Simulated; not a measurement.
# The cost of calculations on C4H3BBrCl

C4H3BBrCl (SMILES ClC1=CC=CB1Br) has 10 atoms, and is taken here as neutral and with spin multiplicity 1. A run at the CCSD(T)/def2-SVP level (135 basis functions) took 34 s, on 2 threads of an Intel Xeon Platinum 8259CL (Cascade Lake). Every run below took under a minute.

Neighbour distances include: B–Br 1.90 Å, C–Cl 1.72 Å, C–C 1.35 to 1.51 Å, B–C 1.56 to 1.59 Å. Single points, computed with an electronic-structure code. Hardware for each run: 2 threads of an Intel Xeon Platinum 8259CL (Cascade Lake).

| Method | Basis | Energy (hartree) | Correlation energy (hartree) | Wall time | Notes |
| --- | --- | --- | --- | --- | --- |
| MP2 | def2-TZVPP (287 functions) | −3211.05888 | −1.17257 | 17 s | 19 frozen orbitals |
| CCSD(T) | def2-SVP (135 functions) | −3210.25103 | −1.03204 | 34 s | 19 frozen orbitals |

No cost ratio is given, since the runs differ in settings.

Another geometry was used too. Neighbour distances include: B–Br 1.85 Å, C–Cl 1.72 Å, C–C 1.34 to 1.48 Å, B–C 1.56 to 1.59 Å. Single point, computed with an electronic-structure code. Settings: def2-SVP (135 functions); no search from other starts. r²SCAN-D4 took 3.3 s on 2 threads of an Intel Xeon Platinum 8259CL (Cascade Lake). Result: energy −3212.69519 hartree, HOMO–LUMO gap 1.75 eV.

The CCSD(T)/def2-SVP run was launched with `dft run input.yaml --threads 2 --pin off --max-ram 5220MiB --events-out events.jsonl --progress --plain --runs-dir runs`.

Each time is the wall time of a single run on a shared host, where other jobs can slow it. The program was a development build of December 2026, and later builds may differ in speed. Unless noted, its times include a search for a lower state from other starts. Results belong to these settings; their convergence is not shown here.
